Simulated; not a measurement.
CH3NZn: results and run times by method

CH3NZn has 6 atoms, and is taken here as neutral and with spin multiplicity 3, which need not be its ground state. A run at the PBE0/def2-TZVPD level (152 basis functions) took 43 s, on 1 thread of an AMD EPYC (Zen 3). Every run below took under a minute.

Neighbour distances: Zn–N 2.41 Å, C–N 1.27 Å, N–H 1.03 Å, C–H 1.09 to 1.10 Å. Single point, computed with an electronic-structure code. Settings: def2-TZVPD (152 functions); unrestricted. PBE0 took 43 s on 1 thread of an AMD EPYC (Zen 3). Result: energy −1873.59961 hartree.

Another geometry was used too. Neighbour distances: Zn–N 2.24 Å, C–N 1.28 Å, N–H 1.02 Å, C–H 1.08 to 1.09 Å. Single point, run with an electronic-structure code. Settings: def2-SVP (74 functions); unrestricted; no search from other starts. r²SCAN-D4 took 7.2 s on 1 thread of an AMD EPYC (Zen 3). Result: energy −1873.51606 hartree.

The PBE0/def2-TZVPD run was launched with:
    dft run input.yaml --threads 1 --pin off --max-ram 2610MiB --events-out events.jsonl --progress --plain --runs-dir runs

Times are wall-clock times, each measured once on a host shared with other jobs, which makes it rough. The times of the program are those of a development build of December 2026. Unless noted, its times include a search for a lower state from other starts. Results belong to these settings; their convergence is not shown here.
